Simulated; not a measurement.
# How long does PBE0 take for CH8GaN?

CH8GaN has 11 atoms, and is taken here as neutral and with spin multiplicity 1. A geometry optimisation at the PBE0/def2-SVP level (100 basis functions) took 81 s, on 2 threads of an Arm Neoverse N1. Every run below took under five minutes.

Neighbour distances at the start include: Ga–N 1.89 Å, Ga–C 1.96 Å, Ga–H 1.57 Å, N–H 1.01 to 1.02 Å. No bond of normal length joins CH6GaN and H2, which come within 2.27 Å. Geometry optimisation, run with an electronic-structure code. Settings: def2-SVP (100 functions). PBE0 took 81 s on 2 threads of an Arm Neoverse N1. Result: energy −2021.81567 hartree, dipole 0.90 D.

Neighbour distances at the start include: Ga–N 1.84 Å, Ga–C 1.98 Å, Ga–H 1.58 Å, N–H 1.02 Å. No bond of normal length joins CH6GaN and H2, which come within 2.20 Å. Geometry optimisation, computed with an electronic-structure code. Settings: def2-SVP (100 functions). revPBE-D4 took 17 s on 2 threads of an Intel Xeon 6975P-C (Granite Rapids). Result: energy −2022.03500 hartree, dipole 1.06 D.

The PBE0 run was launched with `dft run input.yaml --threads 2 --pin off --max-ram 3072MiB --backend cpu --events-out ev --progress --plain --runs-dir out`.

Times are wall-clock times, each measured once on a host shared with other jobs, which makes it rough. The program was a development build of December 2026, and later builds may differ in speed. Unless noted, its times include a search for a lower state from other starts. Results belong to these settings; their convergence is not shown here.
